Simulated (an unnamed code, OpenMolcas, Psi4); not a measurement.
# What PBE and CCSD(T) cost for ZrCl4

ZrCl4 (SMILES [Cl][Zr]([Cl])([Cl])[Cl]) has 5 atoms, and is taken here as neutral and with spin multiplicity 3, which need not be its ground state. A run at the CCSD(T)/def2-SVP level (103 basis functions) finished in 5.8 min in the unnamed code, on 1 thread of an Intel Xeon 6975P-C (Granite Rapids).

Neighbour distances: Zr–Cl 2.32 Å. Single points, computed with the unnamed code. Settings: def2-SVP (103 functions); unrestricted; core potential. Hardware for each run: 1 thread of an Intel Xeon 6975P-C (Granite Rapids).

| Method | Energy (hartree) | Correlation energy (hartree) | Wall time | Notes |
| --- | --- | --- | --- | --- |
| PBE | −1886.67540 | – | 1.8 min |  |
| SVWN5 | −1881.38166 | – | 27 s |  |
| r²SCAN | −1887.32778 | – | 4.3 min |  |
| HF | −1884.08662 | – | 93 s |  |
| B3LYP | −1887.47549 | – | 69 s |  |
| CAM-B3LYP | −1887.39903 | – | 2.4 min |  |
| ωB97M-V | −1887.22325 | – | 8.1 min |  |
| B2PLYP | −1886.68568 | – | 60 s | 20 frozen orbitals |
| MP2 | −1884.81148 | −0.72486 | 2.4 min | 20 frozen orbitals |
| RPA@PBE | −1885.24147 | −1.24880 | 2.3 min | 20 frozen orbitals |
| CCSD(T) | −1884.88921 | −0.80259 | 5.8 min | 20 frozen orbitals |

No ratio to PBE is drawn for the higher levels, because of different settings or searches for a lower state. MP2 gives 90 % of the correlation energy of CCSD(T). The T1 diagnostic reaches 0.048, so coupled cluster is less dependable here than usual.

The geometry is the same as above. Single points, computed with Psi4 1.11. Settings: def2-SVP (103 functions); unrestricted; core potential. Hardware for each run: 1 thread of an Intel Xeon Platinum 8259CL (Cascade Lake).

| Method | Energy (hartree) | Correlation energy (hartree) | Notes |
| --- | --- | --- | --- |
| revPBE | −1887.11104 | – |  |
| r²SCAN | −1887.32750 | – |  |
| PBE0 | −1886.78729 | – |  |
| MP3 | −1884.85389 | −0.76727 | 20 frozen orbitals |

The geometry is the same as above. Single points, computed with OpenMolcas 26.06. Settings: def2-SVP (103 functions); unrestricted; core potential. Each run used 1 thread of an Intel Xeon Platinum 8175M (Skylake).

| Method | Energy (hartree) | Dipole (D) |
| --- | --- | --- |
| PBE | −1886.67540 | 0.00 |
| r²SCAN | −1887.32779 | 0.00 |
| HF | −1884.08662 | 6.69 |
| B3LYP | −1887.47549 | 0.00 |

The CCSD(T) run was launched with `dft run job.yaml --threads 1 --pin off --max-ram 3480MiB --events-out events.jsonl --progress --plain --runs-dir runs`.

Times are wall-clock times, each measured once on a shared host, where other jobs can slow it. The unnamed code was a development build of December 2026, and later builds may differ in speed. Unless noted, its times include a search for a lower state from other starts. Results belong to these settings; their convergence is not shown here.
